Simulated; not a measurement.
# Al2Sn2H6 at 2 levels of theory: results, times and hardware

Al2Sn2H6 has 10 atoms, and is taken here as neutral and with spin multiplicity 1. A run at the r²SCAN-D4/def2-SVP level (118 basis functions) finished in 3.6 s, on 2 threads of an Arm Neoverse V1. Every run below took under ten seconds.

Neighbour distances: Al–Sn 2.59 to 2.69 Å, Al–Al 2.67 Å, Sn–H 1.82 Å, Al–H 1.57 to 1.81 Å. No bond of normal length joins Al2Sn2H4, H and H, which come within 2.15 Å. Single points, run with an electronic-structure code. Hardware for each run: 2 threads of an Arm Neoverse V1.

| Method | Basis | Energy (hartree) | Wall time | Notes |
| --- | --- | --- | --- | --- |
| r²SCAN-D4 | def2-SVP (118 functions) | −916.91233 | 3.6 s | no search from other starts; core potential |
| HF | STO-3G (78 functions) | −12407.77204 | 1.3 s |  |

No ratio is drawn from the two times, since the runs differ in settings.

The r²SCAN-D4/def2-SVP run was launched with `dft run input.yaml --threads 2 --pin off --max-ram 4350MiB --events-out events.jsonl --progress --plain --runs-dir runs`.

Each time is the wall time of a single run on a host shared with other jobs, which makes it rough. The times of the program are those of a development build of December 2026. Unless noted, its times include a search for a lower state from other starts. The results hold for the settings shown, and need not be converged.
